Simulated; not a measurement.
The cost of calculations on Si2OF4

Si2OF4 (SMILES O=[Si-](F)(F)[Si+](F)F) has 7 atoms, and is taken here as neutral and with spin multiplicity 1. A run at the r²SCAN-D4/def2-SVP level (106 basis functions) took 0.90 s, on 2 threads of an Intel Xeon 6975P-C (Granite Rapids). Every run below took under ten seconds.

Neighbour distances: Si–Si 2.38 Å, Si–F 1.59 Å, Si–O 1.50 Å. Single points, run with an electronic-structure code. Each one ran with 2 threads of an Intel Xeon 6975P-C (Granite Rapids).

Method     Basis                     Energy (hartree)  HOMO–LUMO gap (eV)  Wall time  Notes
r²SCAN-D4  def2-SVP (106 functions)  −1052.96644       2.81                0.90 s     no search from other starts
HF         STO-3G (43 functions)     −1037.15260       –                   0.14 s

No ratio is drawn from the two times, since the runs differ in settings.

The r²SCAN-D4/def2-SVP run was launched with:
    dft run input.yaml --threads 2 --pin off --max-ram 4350MiB --events-out events.jsonl --progress --plain --runs-dir runs

Each time is the wall time of a single run on a shared host, where other jobs can slow it. The program was a development build of December 2026, and later builds may differ in speed. Unless noted, its times include a search for a lower state from other starts. Results belong to these settings; their convergence is not shown here.
